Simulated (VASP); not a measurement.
Cs2ScGaF6 at 2 levels of theory: results, times and hardware

The system is a crystal of composition Cs2ScGaF6. A run at the r²SCAN level (10 atoms, 6×6×7 k mesh) needed 79 min in VASP, with 1 MPI rank on an AMD EPYC (Zen 3).

Cell: 10 atoms, space group P-3m1, edges of 6.277, 6.277 and 5.109 Å, angles of 90°, 90° and 60°, 17.43 Å³ per atom. Single point with forces and stress, computed with VASP 6.6.1. Settings: plane waves to 520 eV with PAW (Cs_sv, F, Ga_d, Sc_sv); a 6×6×7 k mesh; no spin polarisation. r²SCAN took 79 min with 1 MPI rank on an AMD EPYC (Zen 3). Result: no gap, pressure 17.5 GPa, largest force 2.503 eV/Å.

The forces show that the atoms are well away from equilibrium. The time of r²SCAN includes a first step with PBE, which took 15 min.

Another cell: 10 atoms, space group P-3m1, edges of 6.291, 6.291 and 5.120 Å, angles of 90°, 90° and 60°, 17.55 Å³ per atom. Single point with forces, stress and fields on a grid, computed with VASP 6.6.1. Settings: plane waves to 600 eV with PAW (Cs_sv, F, Ga_d, Sc_sv); a 6×6×7 k mesh; no spin polarisation. PBE took 14 min with 1 MPI rank on an AMD EPYC (Zen 5). Result: no gap, pressure 19.2 GPa, largest force 2.787 eV/Å.

The forces show that the atoms are well away from equilibrium.

Each step of the r²SCAN run was launched with:
    mpirun -np 1 vasp_std > vasp.out

Times are wall-clock times, each measured once on a host shared with other jobs, which makes it rough. Results belong to these settings; their convergence is not shown here.
